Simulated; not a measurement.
What PBE and RPA@PBE cost for CrH2S2

CrH2S2 has 5 atoms, and is taken here as neutral and with spin multiplicity 1. A run at the RPA@PBE/def2-TZVP level (131 basis functions) needed 2.3 s, on 4 threads of an Arm Neoverse V1, building on an earlier run. Every run below took under ten seconds.

Neighbour distances: Cr–S 1.97 Å, Cr–H 1.59 Å. Single points, computed with an electronic-structure code. Settings: no search from other starts. Each run used 4 threads of an Arm Neoverse V1.

Method      Basis                      Energy (hartree)  Correlation energy (hartree)  HOMO–LUMO gap (eV)  Wall time  Notes
LDA         def2-TZVP (131 functions)  −1837.12586       –                             1.51                0.75 s     started from an earlier run
PBE-D4      def2-TZVP (131 functions)  −1841.54335       –                             1.59                1.1 s      started from an earlier run
r²SCAN-D4   def2-TZVP (131 functions)  −1842.00477       –                             1.84                3.1 s      started from an earlier run
HF          STO-3G (38 functions)      −1819.68952       –                             10.38               0.25 s
PBE0-D4     def2-TZVP (131 functions)  −1841.53767       –                             3.70                1.6 s      started from an earlier run
r²SCAN0-D4  def2-TZVP (131 functions)  −1841.88852       –                             3.92                3.4 s      started from an earlier run
B2PLYP      def2-TZVP (131 functions)  −1841.67977       –                             –                   3.0 s      15 frozen orbitals; started from an earlier run
MP2         def2-TZVP (131 functions)  −1840.42183       −1.17139                      –                   4.3 s      15 frozen orbitals; started from an earlier run
RPA@PBE     def2-TZVP (131 functions)  −1840.67326       −1.51120                      –                   2.3 s      15 frozen orbitals; started from an earlier run

No ratio to PBE-D4/def2-TZVP is drawn for the higher levels, because of a start from an earlier run.

The RPA@PBE/def2-TZVP run was launched with:
    dft run in.yaml --threads 4 --pin off --events-out ev --progress --plain --max-ram 3916MiB

Each time is the wall time of a single run on a host shared with other jobs, which makes it rough. The program was a development build of December 2026, and later builds may differ in speed. The results hold for the settings shown, and need not be converged.
